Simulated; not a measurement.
# LaI2 at 2 levels of theory: results, times and hardware

The system is a crystal of composition LaI2. A relaxation of cell and atoms at the r²SCAN level (3 atoms, 12×12×12 k mesh) took 3.2 min, on 1 thread of an Intel Xeon 6975P-C (Granite Rapids).

Starting cell: 3 atoms, space group I4/mmm, edges of 7.515 Å, angles of 149.7°, 149.7° and 43.3°, 35.81 Å³ per atom. Relaxations of cell and atoms, run with an electronic-structure code. Settings: no spin polarisation.
- PBE-D3(BJ) (plane waves to 420 eV with PAW; 16×16×16 mesh; also fields on a grid): 7.7 min on 1 thread of an Intel Xeon Platinum 8488C (Sapphire Rapids); relaxed volume 34.81 Å³/atom, no gap
- r²SCAN (plane waves to 500 eV with PAW; 12×12×12 mesh): 3.2 min on 1 thread of an Intel Xeon 6975P-C (Granite Rapids); relaxed volume 38.23 Å³/atom, no gap

No ratio is drawn from the two times, since the runs differ in hardware and settings.

The r²SCAN run was launched with `dft run input.yaml --threads 1 --pin off --max-ram 3072MiB --backend cpu --events-out ev --progress --plain --runs-dir out`.

Each time is the wall time of a single run on a shared host, where other jobs can slow it. The program was a development build of December 2026, and later builds may differ in speed. Results belong to these settings; their convergence is not shown here.
